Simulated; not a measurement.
# The cost of calculations on FeH8O4F2

FeH8O4F2 has 15 atoms, and is taken here with a charge of +2 and with spin multiplicity 5, which need not be its ground state. A run at the PBE0-D4/def2-TZVP level (279 basis functions) finished in 48 s, on 4 threads of an Intel Xeon Platinum 8259CL (Cascade Lake). Every run below took under a minute.

Neighbour distances: Fe–F 1.81 to 1.82 Å, Fe–O 2.15 to 2.16 Å, O–H 0.98 Å. Single points, computed with an electronic-structure code. Settings: def2-TZVP (279 functions); unrestricted; no search from other starts. Each run used 4 threads of an Intel Xeon Platinum 8259CL (Cascade Lake).
- PBE-D4 (started from an earlier run): 23 s; energy −1767.99664 hartree
- r²SCAN-D4 (started from an earlier run): 39 s; energy −1768.48536 hartree
- PBE0-D4: 48 s; energy −1767.94613 hartree

No ratio to PBE-D4 is drawn for r²SCAN-D4 or PBE0-D4, because of different settings or a start from an earlier run. ⟨S²⟩ of the unrestricted determinant reaches 6.30, against 6.00 for a pure spin state.

The PBE0-D4 run was launched with `dft run in.yaml --threads 4 --pin off --events-out ev --progress --plain --max-ram 8704MiB`.

Times are wall-clock times, each measured once on a host shared with other jobs, which makes it rough. The program was a development build of December 2026, and later builds may differ in speed. The results hold for the settings shown, and need not be converged.
